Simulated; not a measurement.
# How long does r²SCAN take for Cu36O?

The system is a supercell of composition Cu36O. A run at the r²SCAN level (37 atoms, 3×3×2 k mesh) needed 14 s, on one NVIDIA H100 GPU and 2 threads of an AMD EPYC 7R13 (Zen 3). Every run below took under a minute.

Cell: 37 atoms, edges of 7.701, 7.701 and 10.268 Å, angles of 60°, 11.64 Å³ per atom. Single points with forces, computed with an electronic-structure code. Settings: a 3×3×2 k mesh; no spin polarisation. Each run used one NVIDIA H100 GPU and 2 threads of an AMD EPYC 7R13 (Zen 3).
- LDA (plane waves to 420 eV with PAW (an earlier set)): 12 s; no gap, largest force 0.067 eV/Å
- PBEsol (plane waves to 420 eV with PAW (an earlier set)): 14 s; no gap, largest force 0.055 eV/Å
- r²SCAN (plane waves to 500 eV with PAW (an earlier set)): 14 s; no gap, largest force 0.048 eV/Å

No ratio to LDA is drawn for r²SCAN, since the runs differ in settings.

Each time is the wall time of a single run on a shared host, where other jobs can slow it. Other jobs may have used the GPU too. The program was a development build of December 2026, and later builds may differ in speed. The results hold for the settings shown, and need not be converged.
